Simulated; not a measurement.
# The cost of calculations on C3H8Ca

C3H8Ca has 12 atoms, and is taken here as neutral and with spin multiplicity 1. A run at the r²SCAN-D4/def2-SVP level (106 basis functions) took 2.2 s, on 2 threads of an Arm Neoverse V1. Every run below took under ten seconds.

Neighbour distances: Ca–C 2.22 Å, C–C 1.21 Å, Ca–H 1.76 Å, C–H 1.06 to 1.09 Å. No bond of normal length joins CH4, C2H2Ca, H and H, which come within 0.82 Å. Single points, run with an electronic-structure code. Each one ran with 2 threads of an Arm Neoverse V1.

| Method | Basis | Energy (hartree) | Wall time | Notes |
| --- | --- | --- | --- | --- |
| r²SCAN-D4 | def2-SVP (106 functions) | −796.27481 | 2.2 s | no search from other starts |
| HF | STO-3G (36 functions) | −786.58620 | 0.16 s |  |

No cost ratio is given, since the runs differ in settings.

The r²SCAN-D4/def2-SVP run was launched with `dft run input.yaml --threads 2 --pin off --max-ram 4350MiB --events-out events.jsonl --progress --plain --runs-dir runs`.

Times are wall-clock times, each measured once on a shared host, where other jobs can slow it. The times of the program are those of a development build of December 2026. Unless noted, its times include a search for a lower state from other starts. Results belong to these settings; their convergence is not shown here.
